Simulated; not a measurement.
# Timings for MoHS2OCl: SVWN5 and ωB97M-V

MoHS2OCl has 6 atoms, and is taken here with a charge of +1 and with spin multiplicity 2. A run at the ωB97M-V/cc-pVTZ-DK level (223 basis functions) finished in 47 s, on 4 threads of an Arm Neoverse V2. Every run below took under a minute.

Neighbour distances: Mo–Cl 2.24 Å, Mo–S 2.09 Å, Mo–O 1.85 Å, O–H 0.96 Å. Single point with forces, run with an electronic-structure code. Settings: cc-pVTZ-DK (223 functions); unrestricted. ωB97M-V took 47 s on 4 threads of an Arm Neoverse V2. Result: energy −5383.95473 hartree.

Another geometry was used too. Neighbour distances: Mo–Cl 2.30 Å, Mo–S 2.07 to 2.15 Å, Mo–O 1.84 Å, O–H 0.89 Å. The geometry need not be a minimum. Single point with forces, computed with an electronic-structure code. Settings: def2-mTZVPP (143 functions); unrestricted; core potential. SVWN5 took 2.9 s on 4 threads of an Arm Neoverse V2. Result: energy −1395.68317 hartree.

The ωB97M-V/cc-pVTZ-DK run was launched with `dft run in.yaml --threads 4 --pin off --events-out ev --progress --plain --max-ram 10444MiB`.

Each time is the wall time of a single run on a shared host, where other jobs can slow it. The times of the program are those of a development build of December 2026. Unless noted, its times include a search for a lower state from other starts. The results hold for the settings shown, and need not be converged.
